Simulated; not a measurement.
# The cost of calculations on C3H11GaGeO

C3H11GaGeO (SMILES C[CH2][GeH]([GaH2])[O]C) has 17 atoms, and is taken here as neutral and with spin multiplicity 1. A run at the CCSD(T)/def2-TZVPP level (374 basis functions) took 17 s, on one NVIDIA H100 GPU and 2 threads of an AMD EPYC 7R13 (Zen 3). Every run below took under a minute.

Neighbour distances include: Ga–Ge 2.46 Å, Ge–O 1.80 Å, Ge–C 1.97 Å, C–O 1.40 Å. Single points, computed with an electronic-structure code. Hardware for each run: one NVIDIA H100 GPU and 2 threads of an AMD EPYC 7R13 (Zen 3).

| Method | Basis | Energy (hartree) | Correlation energy (hartree) | HOMO–LUMO gap (eV) | Dipole (D) | Wall time | Notes |
| --- | --- | --- | --- | --- | --- | --- | --- |
| BLYP-D4 | def2-TZVPP (374 functions) | −4198.15873 | – | 2.70 | – | 3.0 s |  |
| revPBE-D4 | def2-TZVPP (374 functions) | −4197.77149 | – | 2.81 | – | 2.7 s |  |
| B97M-V | def2-TZVPP (374 functions) | −4197.32561 | – | 3.14 | – | 6.0 s |  |
| r²SCAN-D4 | def2-TZVPP (374 functions) | −4197.96804 | – | 3.20 | 1.61 | 3.8 s | also forces |
| CAM-B3LYP-D4 | def2-TZVPP (374 functions) | −4198.25347 | – | 6.94 | – | 3.0 s |  |
| HSE06-D4 | def2-TZVPP (374 functions) | −4197.35086 | – | 3.99 | – | 3.3 s |  |
| PBE0-D4 | def2-TZVPP (374 functions) | −4197.36316 | – | 4.75 | – | 4.2 s |  |
| PBE-QIDH | def2-TZVPP (374 functions) | −4196.66290 | – | – | – | 3.7 s | 22 frozen orbitals |
| MP2 | def2-QZVPP (736 functions) | −4195.47900 | −1.82356 | – | – | 11 s | 22 frozen orbitals |
| RPA@PBE | def2-TZVPP (374 functions) | −4195.51287 | −2.05114 | – | – | 5.0 s | 22 frozen orbitals |
| CCSD(T) | def2-TZVPP (374 functions) | −4194.92188 | −1.35791 | – | – | 17 s | 22 frozen orbitals |

No ratio to BLYP-D4/def2-TZVPP is drawn for the higher levels, because of different settings or a GPU on a shared host.

The CCSD(T)/def2-TZVPP run was launched with `dft run in.yaml --threads 2 --pin off --events-out ev --progress --plain --max-ram 22528MiB --backend cuda --devices 0, --max-vram 18GiB`.

Each time is the wall time of a single run on a shared host, where other jobs can slow it. Other jobs may have used the GPU too. The times of the program are those of a development build of December 2026. Unless noted, its times include a search for a lower state from other starts. Results belong to these settings; their convergence is not shown here.
